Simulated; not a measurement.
# How long does r²SCAN take for AlSiNH3?

AlSiNH3 (SMILES [NH2][Al+][SiH]) has 6 atoms, and is taken here with a charge of +1 and with spin multiplicity 3, which need not be its ground state. A run at the r²SCAN-D4/def2-SVP level (65 basis functions) took 7.2 s, on 1 thread of an AMD EPYC (Zen 3). Every run below took under ten seconds.

Neighbour distances: Al–Si 2.40 Å, Al–N 1.77 Å, Si–H 1.50 Å, N–H 1.02 Å. Single points, run with an electronic-structure code. Settings: unrestricted. Each one ran with 1 thread of an AMD EPYC (Zen 3).

| Method | Basis | Energy (hartree) | Wall time | Notes |
| --- | --- | --- | --- | --- |
| r²SCAN-D4 | def2-SVP (65 functions) | −587.85870 | 7.2 s | no search from other starts |
| HF | STO-3G (26 functions) | −579.89162 | 1.0 s |  |

No cost ratio is given, since the runs differ in settings.

The r²SCAN-D4/def2-SVP run was launched with `dft run input.yaml --threads 1 --pin off --max-ram 2610MiB --events-out events.jsonl --progress --plain --runs-dir runs`.

Times are wall-clock times, each measured once on a host shared with other jobs, which makes it rough. The times of the program are those of a development build of December 2026. Unless noted, its times include a search for a lower state from other starts. Results belong to these settings; their convergence is not shown here.
